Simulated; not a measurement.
C21H26: results and run times by method

C21H26 has 47 atoms, and is taken here with a charge of −1 and with spin multiplicity 2. A run at the PBE0-D4/def2-TZVP level (807 basis functions) finished in 18 s, on one NVIDIA H100 GPU and 2 threads of an AMD EPYC 7R13 (Zen 3).

Neighbour distances: C–C 1.40 to 1.54 Å, C–H 1.10 to 1.11 Å. Single points, run with an electronic-structure code. Settings: def2-TZVP (807 functions); unrestricted; no search from other starts; density fitting. Each run used one NVIDIA H100 GPU and 2 threads of an AMD EPYC 7R13 (Zen 3).

Method   Energy (hartree)  Wall time  Notes
PBE-D4   −815.13274        15 s       started from an earlier run
PBE0-D4  −815.22513        18 s
ωB97M-V  −815.78049        52 s       started from an earlier run

No ratio to PBE-D4 is drawn for PBE0-D4 or ωB97M-V, because of different settings or a start from an earlier run. The highest filled level lies above zero in at least one run, where the extra charge is then held only by the finite basis.

The PBE0-D4 run was launched with:
    dft run in.yaml --threads 2 --pin off --events-out ev --progress --plain --max-ram 32768MiB --backend cuda --devices 0, --max-vram 18GiB

Each time is the wall time of a single run on a shared host, where other jobs can slow it. Other jobs may have used the GPU too. The times of the program are those of a development build of December 2026. Results belong to these settings; their convergence is not shown here.
